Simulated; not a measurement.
# C5H9AlN2: results and run times by method

C5H9AlN2 (SMILES CCC(C#N)C#[N+][AlH3-]) has 17 atoms, and is taken here as neutral and with spin multiplicity 1. A run at the r²SCAN-D4/def2-SVP level (161 basis functions) took 2.7 s, on 4 threads of an Arm Neoverse V1. Every run below took under ten seconds.

Neighbour distances include: Al–N 2.01 Å, C–N 1.14 to 1.15 Å, C–C 1.43 to 1.55 Å, Al–H 1.55 to 1.58 Å. Single points, run with an electronic-structure code. Each one ran with 4 threads of an Arm Neoverse V1.
- r²SCAN-D4 (def2-SVP, 161 functions; no search from other starts): 2.7 s; energy −547.30384 hartree
- HF (STO-3G, 53 functions): 0.24 s; energy −538.70307 hartree

No ratio is drawn from the two times, since the runs differ in settings.

The r²SCAN-D4/def2-SVP run was launched with `dft run input.yaml --threads 4 --pin off --max-ram 7830MiB --events-out events.jsonl --progress --plain --runs-dir runs`.

Each time is the wall time of a single run on a shared host, where other jobs can slow it. The program was a development build of December 2026, and later builds may differ in speed. Unless noted, its times include a search for a lower state from other starts. The results hold for the settings shown, and need not be converged.
